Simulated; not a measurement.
# How long does r²SCAN take for BSi2H6F?

BSi2H6F (SMILES [BH3-][SiH+][SiH2]F) has 10 atoms, and is taken here as neutral and with spin multiplicity 1. A run at the r²SCAN-D4/def2-SVP level (94 basis functions) finished in 2.9 s, on 1 thread of an Arm Neoverse V2. Every run below took under ten seconds.

Neighbour distances include: Si–Si 2.32 Å, Si–F 1.62 Å, B–Si 1.96 Å, Si–H 1.47 to 1.50 Å. Single points, computed with an electronic-structure code. Each run used 1 thread of an Arm Neoverse V2.
- r²SCAN-D4 (def2-SVP, 94 functions; no search from other starts): 2.9 s; energy −706.84857 hartree
- HF (STO-3G, 34 functions): 0.18 s; energy −697.04718 hartree

No ratio is drawn from the two times, since the runs differ in settings.

The r²SCAN-D4/def2-SVP run was launched with `dft run input.yaml --threads 1 --pin off --max-ram 2610MiB --events-out events.jsonl --progress --plain --runs-dir runs`.

Times are wall-clock times, each measured once on a shared host, where other jobs can slow it. The times of the program are those of a development build of December 2026. Unless noted, its times include a search for a lower state from other starts. Results belong to these settings; their convergence is not shown here.
